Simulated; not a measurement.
Timings for CaSnSb2: PBE, HSE06 and more

The system is a crystal of composition CaSnSb2. A run at the HSE06 level (8 atoms, 4×4×2 k mesh) needed 2.2 min, on one NVIDIA H100 GPU and 2 threads of an AMD EPYC 7R13 (Zen 3). Every run below took under five minutes.

Cell: 8 atoms, space group P-4m2, edges of 4.664, 4.664 and 14.831 Å, angles of 90°, 40.32 Å³ per atom. Single points with forces, stress and bands on a path, computed with an electronic-structure code. Settings: no spin polarisation.

Method  Basis        k mesh  Gap (eV)  Pressure (GPa)  Largest force (eV/Å)  Wall time  Hardware                                            Notes
PBE     PAW, 420 eV  6×6×2   none      0.8             0.179                 52 s       2 threads, AMD EPYC 7R13 (Zen 3)                    also fields on a grid
r²SCAN  PAW, 500 eV  6×6×2   none      0.0             0.002                 42 s       2 threads, AMD EPYC 7R13 (Zen 3)
HSE06   PAW, 420 eV  4×4×2   none      0.0             0.064                 2.2 min    1 × NVIDIA H100 + 2 threads, AMD EPYC 7R13 (Zen 3)

No ratio to PBE is drawn for r²SCAN or HSE06, since the runs differ in hardware or settings.

Starting cell: 4 atoms, space group P-4m2, edges of 4.679, 4.679 and 7.415 Å, angles of 90°, 40.58 Å³ per atom. Relaxations of cell and atoms, run with an electronic-structure code. Settings: a 6×6×4 k mesh; no spin polarisation. Hardware for each run: 2 threads of an Intel Xeon 6975P-C (Granite Rapids).

Method  Basis        Relaxed volume (Å³/atom)  Gap (eV)  Wall time
PBEsol  PAW, 420 eV  38.66                     none      32 s
r²SCAN  PAW, 500 eV  39.54                     none      65 s

No ratio is drawn from the two times, since the runs differ in settings.

Starting cell: 4 atoms, space group P-4m2, edges of 4.618, 4.618 and 7.416 Å, angles of 90°, 39.54 Å³ per atom. Relaxation of cell and atoms, run with an electronic-structure code. Settings: plane waves to 420 eV with PAW; a 4×4×2 k mesh; no spin polarisation. HSE06 took 4.8 min on 2 threads of an Intel Xeon 6975P-C (Granite Rapids). Result: relaxed volume 39.62 Å³/atom, gap 0.16 eV.

The HSE06 (relaxation) run was launched with:
    dft run input.yaml --threads 2 --pin off --max-ram 2211MiB --backend cpu --events-out ev --progress --plain --runs-dir out

Times are wall-clock times, each measured once on a host shared with other jobs, which makes it rough. Other jobs may have used the GPU too. The times of the program are those of a development build of December 2026. Gaps are read on the k mesh, which can miss the band edges. Results belong to these settings; their convergence is not shown here.
